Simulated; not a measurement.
What BLYP and CCSD(T) cost for C2H5BF2

C2H5BF2 (SMILES FCBCF) has 10 atoms, and is taken here as neutral and with spin multiplicity 1. A run at the CCSD(T)/def2-TZVPP level (225 basis functions) needed 91 s, on 4 threads of an Arm Neoverse V2. Every run below took under five minutes.

Neighbour distances: C–F 1.39 Å, B–C 1.55 Å, C–H 1.10 Å, B–H 1.20 Å. Single points, run with an electronic-structure code. Each one ran with 4 threads of an Arm Neoverse V2.

Method      Basis                       Energy (hartree)  Correlation energy (hartree)  HOMO–LUMO gap (eV)  Dipole (D)  Wall time  Notes
BLYP-D4     def2-TZVPP (225 functions)  −303.79698        –                             4.86                –           1.6 s
revPBE-D4   def2-TZVPP (225 functions)  −303.77186        –                             4.84                –           1.3 s
B97M-V      def2-TZVPP (225 functions)  −303.79400        –                             5.64                –           5.5 s
r²SCAN-D4   def2-TZVPP (225 functions)  −303.70539        –                             5.53                1.65        2.9 s      also forces
HSE06-D4    def2-TZVPP (225 functions)  −303.51949        –                             6.66                –           1.8 s
PBE0-D4     def2-TZVPP (225 functions)  −303.53455        –                             7.46                –           1.6 s
r²SCAN0-D4  def2-TZVPP (225 functions)  −303.67100        –                             7.93                –           2.7 s
B2PLYP      def2-TZVPP (225 functions)  −303.64762        –                             –                   –           3.2 s      5 frozen orbitals
MP2         def2-QZVPP (435 functions)  −303.33374        −1.00978                      –                   –           13 s       5 frozen orbitals
RPA@PBE     def2-TZVPP (225 functions)  −303.74875        −1.49414                      –                   –           3.6 s      5 frozen orbitals
CCSD(T)     def2-TZVPP (225 functions)  −303.30962        −0.99920                      –                   –           91 s       5 frozen orbitals

With matching settings and hardware, B2PLYP/def2-TZVPP took about 2.0 times as long as BLYP-D4/def2-TZVPP, RPA@PBE/def2-TZVPP about 2.3 times and CCSD(T)/def2-TZVPP about 58 times. No ratio to BLYP-D4/def2-TZVPP is drawn for r²SCAN-D4/def2-TZVPP or MP2/def2-QZVPP, since the runs differ in settings.

Each time is the wall time of a single run on a host shared with other jobs, which makes it rough. The times of the program are those of a development build of December 2026. Unless noted, its times include a search for a lower state from other starts. Results belong to these settings; their convergence is not shown here.
